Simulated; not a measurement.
# Li5Al3 at 8 levels of theory: results, times and hardware

Li5Al3 has 8 atoms, and is taken here with a charge of −1 and with spin multiplicity 2. A run at the RPA@PBE/def2-TZVPD level (214 basis functions) finished in 9.0 s, on 4 threads of an Arm Neoverse V2, building on an earlier run. Every run below took under a minute.

Neighbour distances: Al–Al 2.67 to 2.68 Å, Li–Al 2.64 to 2.95 Å, Li–Li 3.17 Å. Single points, computed with an electronic-structure code. Settings: unrestricted; no search from other starts. Hardware for each run: 4 threads of an Arm Neoverse V2.

| Method | Basis | Energy (hartree) | Correlation energy (hartree) | Wall time | Notes |
| --- | --- | --- | --- | --- | --- |
| BLYP-D4 | def2-TZVPD (214 functions) | −764.96672 | – | 7.5 s | started from an earlier run |
| PBE-D4 | def2-TZVPD (214 functions) | −764.48675 | – | 7.0 s | started from an earlier run; also forces |
| r²SCAN-D4 | def2-TZVPD (214 functions) | −764.88164 | – | 40 s | started from an earlier run |
| HF | STO-3G (52 functions) | −753.78135 | – | 0.50 s |  |
| CAM-B3LYP-D4 | def2-TZVPD (214 functions) | −764.87418 | – | 27 s | started from an earlier run |
| PBE0-D4 | def2-TZVPD (214 functions) | −764.55931 | – | 15 s | started from an earlier run |
| PBE-QIDH | def2-TZVPD (214 functions) | −764.29112 | – | 21 s | 15 frozen orbitals; started from an earlier run |
| RPA@PBE | def2-TZVPD (214 functions) | −763.88893 | −0.93591 | 9.0 s | 15 frozen orbitals; started from an earlier run |

No ratio to PBE-D4/def2-TZVPD is drawn for the higher levels, since the runs differ in settings. The highest filled level lies above zero in at least one run, where the extra charge is then held only by the finite basis. ⟨S²⟩ of the unrestricted determinant reaches 1.65, against 0.75 for a pure spin state.

The RPA@PBE/def2-TZVPD run was launched with `dft run in.yaml --threads 4 --pin off --events-out ev --progress --plain --max-ram 4787MiB`.

Each time is the wall time of a single run on a host shared with other jobs, which makes it rough. The times of the program are those of a development build of December 2026. Results belong to these settings; their convergence is not shown here.
